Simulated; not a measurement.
B3PbO at 7 levels of theory: results, times and hardware

B3PbO has 5 atoms, and is taken here with a charge of −1 and with spin multiplicity 3, which need not be its ground state. A run at the PBE0-D4/def2-SVPD level (115 basis functions) finished in 7.7 s, on 4 threads of an Intel Xeon at 2.5 GHz (Skylake/Cascade Lake). Every run below took under five minutes.

Neighbour distances: B–Pb 2.27 to 2.51 Å, B–O 1.22 Å, B–B 1.54 to 1.61 Å. Single points, run with an electronic-structure code. Settings: unrestricted; core potential. Hardware for each run: 4 threads of an Intel Xeon at 2.5 GHz (Skylake/Cascade Lake).

Method     Basis                      Energy (hartree)  Wall time  Notes
LDA        def2-TZVPPD                −341.09786        15 s
PBE-D4     def2-TZVPPD                −342.55737        33 s
r²SCAN-D4  def2-TZVPPD                −342.72203        30 s
B3LYP-D4   def2-TZVPPD                −342.79611        24 s
PBE0-D4    def2-SVPD (115 functions)  −342.36079        7.7 s
ωB97M-V    def2-TZVPPD                −342.57996        63 s
B2PLYP     def2-TZVPPD                −342.36373        40 s       8 frozen orbitals

No ratio to PBE-D4/def2-TZVPPD is drawn for the higher levels, because of different settings or searches for a lower state.

The PBE0-D4/def2-SVPD run was launched with:
    dft run input.yaml --threads 4 --pin off --max-ram 10240MiB --backend cpu --events-out ev --progress --plain --runs-dir out

Times are wall-clock times, each measured once on a host shared with other jobs, which makes it rough. The program was a development build of December 2026, and later builds may differ in speed. Unless noted, its times include a search for a lower state from other starts. The results hold for the settings shown, and need not be converged.
